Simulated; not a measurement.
# Timings for B8Si: PBE, PBE0 and more

B8Si has 9 atoms, and is taken here with a charge of +1 and with spin multiplicity 2. A run at the PBE0-D4/def2-TZVP level (285 basis functions) took 14 s, on 4 threads of an Intel Xeon Platinum 8223CL. Every run below took under a minute.

Neighbour distances: B–Si 1.92 to 2.12 Å, B–B 1.53 to 1.87 Å. Single points, computed with an electronic-structure code. Settings: def2-TZVP (285 functions); unrestricted; no search from other starts. Each run used 4 threads of an Intel Xeon Platinum 8223CL.
- PBE-D4 (started from an earlier run): 6.0 s; energy −487.36481 hartree
- PBE0-D4: 14 s; energy −487.40634 hartree
- ωB97X-V (started from an earlier run): 48 s; energy −487.66978 hartree

No ratio to PBE-D4 is drawn for PBE0-D4 or ωB97X-V, because of different settings or a start from an earlier run.

The PBE0-D4 run was launched with `dft run in.yaml --threads 4 --pin off --events-out ev --progress --plain --max-ram 8704MiB`.

Each time is the wall time of a single run on a host shared with other jobs, which makes it rough. The program was a development build of December 2026, and later builds may differ in speed. The results hold for the settings shown, and need not be converged.
